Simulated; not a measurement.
# The cost of calculations on C2H8AlO2

C2H8AlO2 (SMILES CC[O][AlH][OH2+]) has 13 atoms, and is taken here with a charge of +1 and with spin multiplicity 1. A run at the r²SCAN-D4/def2-SVP level (114 basis functions) finished in 2.2 s, on 2 threads of an Arm Neoverse V1. Every run below took under ten seconds.

Neighbour distances include: Al–O 1.62 to 1.83 Å, C–O 1.43 Å, C–C 1.52 Å, Al–H 1.49 Å. Single points, run with an electronic-structure code. Each one ran with 2 threads of an Arm Neoverse V1.
- r²SCAN-D4 (def2-SVP, 114 functions; no search from other starts): 2.2 s; energy −473.31437 hartree
- HF (STO-3G, 37 functions): 0.18 s; energy −466.10335 hartree

No cost ratio is given, since the runs differ in settings.

The r²SCAN-D4/def2-SVP run was launched with `dft run input.yaml --threads 2 --pin off --max-ram 4350MiB --events-out events.jsonl --progress --plain --runs-dir runs`.

Each time is the wall time of a single run on a host shared with other jobs, which makes it rough. The program was a development build of December 2026, and later builds may differ in speed. Unless noted, its times include a search for a lower state from other starts. Results belong to these settings; their convergence is not shown here.
